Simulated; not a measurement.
# C9H5N: results and run times by method

C9H5N (SMILES C#Cc1cccc(C#C)n1) has 15 atoms, and is taken here as neutral and with spin multiplicity 1. A run at the CCSD(T)/def2-SVP level (165 basis functions) finished in 3.5 min, on 2 threads of an Intel Xeon at 2.5 GHz (Skylake/Cascade Lake). Every run below took under five minutes.

Neighbour distances: C–N 1.35 Å, C–C 1.22 to 1.44 Å, C–H 1.08 to 1.10 Å. Single points, run with an electronic-structure code. Each run used 2 threads of an Intel Xeon at 2.5 GHz (Skylake/Cascade Lake).
- MP2 (def2-TZVPP, 380 functions; 10 frozen orbitals): 82 s; energy −399.74013 hartree, correlation energy −1.57020 hartree
- CCSD(T) (def2-SVP, 165 functions; 10 frozen orbitals): 3.5 min; energy −399.13431 hartree, correlation energy −1.40327 hartree

No cost ratio is given, since the runs differ in settings.

Another geometry was used too. Neighbour distances: C–N 1.33 Å, C–C 1.20 to 1.42 Å, C–H 1.05 to 1.08 Å. Single point, computed with an electronic-structure code. Settings: def2-SVP (165 functions); no search from other starts. r²SCAN-D4 took 7.8 s on 2 threads of an Intel Xeon at 2.5 GHz (Skylake/Cascade Lake). Result: energy −400.03927 hartree, HOMO–LUMO gap 4.09 eV.

The CCSD(T)/def2-SVP run was launched with `dft run input.yaml --threads 2 --pin off --max-ram 5220MiB --events-out events.jsonl --progress --plain --runs-dir runs`.

Each time is the wall time of a single run on a shared host, where other jobs can slow it. The times of the program are those of a development build of December 2026. Unless noted, its times include a search for a lower state from other starts. Results belong to these settings; their convergence is not shown here.
